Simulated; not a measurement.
# What r²SCAN and CCSD(T) cost for C4H4Cl3F

C4H4Cl3F (SMILES C=CC(F)C(Cl)(Cl)Cl) has 12 atoms, and is taken here as neutral and with spin multiplicity 1. A run at the CCSD(T)/def2-SVP level (144 basis functions) finished in 30 s, on 4 threads of an Arm Neoverse V2. Every run below took under a minute.

Neighbour distances: C–Cl 1.78 to 1.80 Å, C–F 1.38 Å, C–C 1.34 to 1.56 Å, C–H 1.10 to 1.12 Å. Single points, computed with an electronic-structure code. Hardware for each run: 4 threads of an Arm Neoverse V2.

| Method | Basis | Energy (hartree) | Correlation energy (hartree) | Wall time | Notes |
| --- | --- | --- | --- | --- | --- |
| MP2 | def2-TZVPP (337 functions) | −1633.29481 | −1.47549 | 12 s | 20 frozen orbitals |
| CCSD(T) | def2-SVP (144 functions) | −1632.28053 | −1.23396 | 30 s | 20 frozen orbitals |

No cost ratio is given, since the runs differ in settings.

Another geometry was used too. Neighbour distances: C–Cl 1.77 to 1.78 Å, C–F 1.37 Å, C–C 1.32 to 1.54 Å, C–H 1.08 to 1.10 Å. Single point, run with an electronic-structure code. Settings: def2-SVP (144 functions); no search from other starts. r²SCAN-D4 took 2.2 s on 4 threads of an Arm Neoverse V2. Result: energy −1634.38984 hartree.

The CCSD(T)/def2-SVP run was launched with `dft run input.yaml --threads 4 --pin off --max-ram 7830MiB --events-out events.jsonl --progress --plain --runs-dir runs`.

Times are wall-clock times, each measured once on a host shared with other jobs, which makes it rough. The times of the program are those of a development build of December 2026. Unless noted, its times include a search for a lower state from other starts. The results hold for the settings shown, and need not be converged.
